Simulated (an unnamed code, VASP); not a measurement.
# Lu3SbAs4 at 2 levels of theory: results, times and hardware

The system is a crystal of composition Lu3SbAs4. A relaxation of cell and atoms at the r²SCAN+rVV10 level (8 atoms, 6×6×4 k mesh) took 4.1 min in the unnamed code, on 4 threads of an Arm Neoverse V2.

Starting cell: 8 atoms, space group C2/m, edges of 6.971, 6.971 and 6.969 Å, angles of 99.6°, 99.6° and 33.3°, 22.88 Å³ per atom. Relaxation of cell and atoms, run with the unnamed code. Further output: fields on a grid. Settings: plane waves to 500 eV with PAW; a 6×6×4 k mesh; no spin polarisation. r²SCAN+rVV10 took 4.1 min on 4 threads of an Arm Neoverse V2. Result: relaxed volume 23.31 Å³/atom, gap 0.16 eV.

The cell is the same as at the start above. Single point with forces and stress, computed with VASP 6.6.1. Settings: plane waves to 600 eV with PAW (As, Lu, Sb); a 6×6×4 k mesh; no spin polarisation; PBEsol. Result: no gap, pressure 0.3 GPa, largest force 0.010 eV/Å.

The r²SCAN+rVV10 run was launched with `dft run input.yaml --threads 4 --pin off --max-ram 4608MiB --backend cpu --events-out ev --progress --plain --runs-dir out`.

Times are wall-clock times, each measured once on a shared host, where other jobs can slow it. The unnamed code was a development build of December 2026, and later builds may differ in speed. Gaps are read on the k mesh, which can miss the band edges. The results hold for the settings shown, and need not be converged.
